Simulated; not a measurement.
# TaBAsS2 at 2 levels of theory: results, times and hardware

The system is an interface cell of composition TaBAsS2. A run at the HSE06 level (5 atoms, 6×6×1 k mesh) finished in 46 s, on 2 threads of an Arm Neoverse V2. Every run below took under a minute.

Cell: 5 atoms, edges of 3.345, 3.345 and 21.320 Å, angles of 90°, 90° and 120°. Single points with fields on a grid, run with an electronic-structure code. Settings: plane waves to 420 eV with PAW (an earlier set); no spin polarisation. Each one ran with 2 threads of an Arm Neoverse V2.

| Method | k mesh | Gap (eV) | Largest force (eV/Å) | Wall time | Notes |
| --- | --- | --- | --- | --- | --- |
| PBE | 12×12×1 | none | 0.116 | 7.4 s | also forces |
| HSE06 | 6×6×1 | none | – | 46 s |  |

No cost ratio is given, since the runs differ in settings.

The HSE06 run was launched with `dft run input.yaml --threads 2 --pin off --max-ram 5120MiB --backend cpu --events-out ev --progress --plain --runs-dir out`.

Each time is the wall time of a single run on a shared host, where other jobs can slow it. The times of the program are those of a development build of December 2026. Results belong to these settings; their convergence is not shown here.
